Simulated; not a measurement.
# What r²SCAN and CCSD(T) cost for C3H12Si3

C3H12Si3 (SMILES C=C[SiH2][SiH](C)[SiH3]) has 18 atoms, and is taken here as neutral and with spin multiplicity 1. A run at the CCSD(T)/def2-SVP level (156 basis functions) finished in 94 s, on 2 threads of an AMD EPYC (Zen 3).

Neighbour distances include: Si–Si 2.36 to 2.37 Å, Si–C 1.88 to 1.90 Å, C–C 1.34 Å, Si–H 1.49 to 1.50 Å. Single points, computed with an electronic-structure code. Each one ran with 2 threads of an AMD EPYC (Zen 3).

| Method | Basis | Energy (hartree) | Correlation energy (hartree) | Wall time | Notes |
| --- | --- | --- | --- | --- | --- |
| MP2 | def2-TZVPP (387 functions) | −988.32915 | −0.88133 | 45 s | 18 frozen orbitals |
| CCSD(T) | def2-SVP (156 functions) | −987.84980 | −0.83888 | 94 s | 18 frozen orbitals |

No cost ratio is given, since the runs differ in settings.

Another geometry was used too. Neighbour distances include: Si–Si 2.33 Å, Si–C 1.88 to 1.91 Å, C–C 1.32 Å, Si–H 1.47 to 1.48 Å. Single point, run with an electronic-structure code. Settings: def2-SVP (156 functions); no search from other starts. r²SCAN-D4 took 5.1 s on 2 threads of an AMD EPYC (Zen 3). Result: energy −989.47314 hartree, HOMO–LUMO gap 5.31 eV.

The CCSD(T)/def2-SVP run was launched with `dft run input.yaml --threads 2 --pin off --max-ram 5220MiB --events-out events.jsonl --progress --plain --runs-dir runs`.

Each time is the wall time of a single run on a host shared with other jobs, which makes it rough. The program was a development build of December 2026, and later builds may differ in speed. Unless noted, its times include a search for a lower state from other starts. The results hold for the settings shown, and need not be converged.
